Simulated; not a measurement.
# TaSi24C23 at 2 levels of theory: results, times and hardware

The system is a supercell of composition TaSi24C23. A run at the r²SCAN level (48 atoms, 4×4×2 k mesh) took 7.2 min, on 4 threads of an Arm Neoverse V1.

Starting cell: 48 atoms, edges of 6.190, 6.190 and 15.170 Å, angles of 90°, 90° and 120°, 10.49 Å³ per atom. Relaxation of the atoms, run with an electronic-structure code. Further output: populations, fields on a grid and field gradients. Settings: plane waves to 420 eV with PAW; a 4×4×2 k mesh; spin-polarised. PBE took 34 min on 4 threads of an Arm Neoverse V1. Result: no gap, net moment 0.10 μB.

Cell: 48 atoms, edges of 6.190, 6.190 and 15.170 Å, angles of 90°, 90° and 120°, 10.49 Å³ per atom. Its atoms' positions may differ from those above. Single point with forces, stress, populations and field gradients, computed with an electronic-structure code. Settings: plane waves to 500 eV with PAW; a 4×4×2 k mesh; spin-polarised. r²SCAN took 7.2 min on 4 threads of an Arm Neoverse V1. Result: no gap, pressure 3.7 GPa, largest force 0.372 eV/Å, net moment 0.75 μB.

The r²SCAN run was launched with `dft run input.yaml --threads 4 --pin off --max-ram 10240MiB --backend cpu --events-out ev --progress --plain --runs-dir out`.

Each time is the wall time of a single run on a host shared with other jobs, which makes it rough. The times of the program are those of a development build of December 2026. With spin, its times can include a search for a lower state. Some runs may not have reached the lowest state. The results hold for the settings shown, and need not be converged.
